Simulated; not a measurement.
# The cost of calculations on Ge64H

The system is a supercell of composition Ge64H with a charge of −2 per cell. A run at the HSE06 level (65 atoms, 1×1×1 shifted k mesh) finished in 91 s, on one NVIDIA H100 GPU and 11 threads of an AMD EPYC 7R13 (Zen 3). Every run below took under five minutes.

Cell: 65 atoms, edges of 11.351 Å, angles of 90°, 22.50 Å³ per atom. Single points with forces, populations and analysis of states, computed with an electronic-structure code. Settings: a 1×1×1 shifted k mesh; spin-polarised; symmetry off. Each one ran with one NVIDIA H100 GPU and 11 threads of an AMD EPYC 7R13 (Zen 3).

| Method | Basis | Gap (eV) | Largest force (eV/Å) | Net moment (μB) | Wall time | Notes |
| --- | --- | --- | --- | --- | --- | --- |
| r²SCAN | PAW, 500 eV | 0.11 | 0.247 | 0.99 | 9.7 s |  |
| HSE06 | PAW, 420 eV | – | 0.163 | – | 91 s | also fields on a grid |

No ratio is drawn from the two times, since the runs differ in settings. At one k point in this cell, the results of HSE06 may be off.

The HSE06 run was launched with `dft run in.yaml --threads 11 --pin off --max-ram 112100MiB --runs-dir r --events-out ev --progress --plain --backend cuda --devices 0, --max-vram 75GiB`.

Each time is the wall time of a single run on a shared host, where other jobs can slow it. Other jobs may have used the GPU too. The times of the program are those of a development build of December 2026. With spin, its times can include a search for a lower state. Gaps lie between the cell's highest filled and lowest empty level on the k mesh. The results hold for the settings shown, and need not be converged.
